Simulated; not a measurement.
# Ru6: results and run times by method

Ru6 has 6 atoms, and is taken here with a charge of −1 and with spin multiplicity 2. A run at the RPA@PBE/def2-TZVPD level (240 basis functions) took 35 s, on 4 threads of an Arm Neoverse V2, building on an earlier run. Every run below took under five minutes.

Neighbour distances: Ru–Ru 2.35 to 2.53 Å. Single points, computed with an electronic-structure code. Settings: unrestricted; no search from other starts. Hardware for each run: 4 threads of an Arm Neoverse V2.

| Method | Basis | Energy (hartree) | Correlation energy (hartree) | Wall time | Notes |
| --- | --- | --- | --- | --- | --- |
| BLYP-D4 | def2-TZVPD (240 functions) | −569.42946 | – | 44 s | core potential; started from an earlier run |
| PBE-D4 | def2-TZVPD (240 functions) | −569.73798 | – | 41 s | core potential; started from an earlier run; also forces |
| r²SCAN-D4 | def2-TZVPD (240 functions) | −569.72119 | – | 2.0 min | core potential; started from an earlier run |
| HF | STO-3G (162 functions) | −26386.51058 | – | 3.1 min |  |
| PBE0-D4 | def2-TZVPD (240 functions) | −569.29022 | – | 2.4 min | core potential; started from an earlier run |
| B2PLYP | def2-TZVPD (240 functions) | −568.56501 | – | 2.9 min | no frozen orbitals; core potential; started from an earlier run |
| MP2 | def2-TZVPD (240 functions) | −567.25512 | −2.78161 | 1.8 min | no frozen orbitals; core potential; started from an earlier run |
| RPA@PBE | def2-TZVPD (240 functions) | −568.33139 | −4.66244 | 35 s | no frozen orbitals; core potential; started from an earlier run |

No ratio to PBE-D4/def2-TZVPD is drawn for the higher levels, since the runs differ in settings. The highest filled level lies above zero in at least one run, where the extra charge is then held only by the finite basis. ⟨S²⟩ of the unrestricted determinant reaches 13.51, against 0.75 for a pure spin state.

The RPA@PBE/def2-TZVPD run was launched with `dft run in.yaml --threads 4 --pin off --events-out ev --progress --plain --max-ram 4787MiB`.

Times are wall-clock times, each measured once on a shared host, where other jobs can slow it. The program was a development build of December 2026, and later builds may differ in speed. Results belong to these settings; their convergence is not shown here.
